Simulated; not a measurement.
# How long does CCSD(T) take for RuNH3O4?

RuNH3O4 has 9 atoms, and is taken here as neutral and with spin multiplicity 1. A run at the CCSD(T)/def2-SVP level (116 basis functions) finished in 40 s, on 4 threads of an Arm Neoverse V1, building on an earlier run.

Neighbour distances: Ru–O 1.70 to 1.71 Å, Ru–N 2.52 Å, N–H 1.03 Å. Single points, run with an electronic-structure code. Settings: no search from other starts; core potential; started from an earlier run. Each run used 4 threads of an Arm Neoverse V1.

| Method | Basis | Energy (hartree) | Correlation energy (hartree) | HOMO–LUMO gap (eV) | Dipole (D) | Wall time | Notes |
| --- | --- | --- | --- | --- | --- | --- | --- |
| PBE-D4 | def2-TZVP (213 functions) | −452.21406 | – | 2.25 | – | 2.1 s |  |
| r²SCAN-D4 | def2-TZVP (213 functions) | −452.39026 | – | 2.40 | – | 4.2 s |  |
| HF | def2-TZVP (213 functions) | −449.53981 | – | 10.30 | – | 4.9 s |  |
| BHLYP-D4 | def2-TZVP (213 functions) | −452.02821 | – | 5.99 | – | 3.5 s |  |
| PBE0-D4 | def2-TZVP (213 functions) | −452.04981 | – | 4.09 | 4.12 | 4.2 s | also forces |
| PBE-QIDH | def2-TZVP (213 functions) | −451.92622 | – | – | – | 6.0 s | 5 frozen orbitals |
| MP2 | def2-TZVP (213 functions) | −451.68679 | −2.14698 | – | – | 15 s | 5 frozen orbitals |
| RPA@PBE | def2-TZVP (213 functions) | −452.17233 | −2.73160 | – | – | 6.0 s | 5 frozen orbitals |
| CCSD(T) | def2-SVP (116 functions) | −450.72208 | −1.67528 | – | – | 40 s | 5 frozen orbitals |

No ratio to PBE-D4/def2-TZVP is drawn for the higher levels, because of different settings or a start from an earlier run.

The CCSD(T)/def2-SVP run was launched with `dft run in.yaml --threads 4 --pin off --events-out ev --progress --plain --max-ram 4787MiB`.

Each time is the wall time of a single run on a host shared with other jobs, which makes it rough. The times of the program are those of a development build of December 2026. Results belong to these settings; their convergence is not shown here.
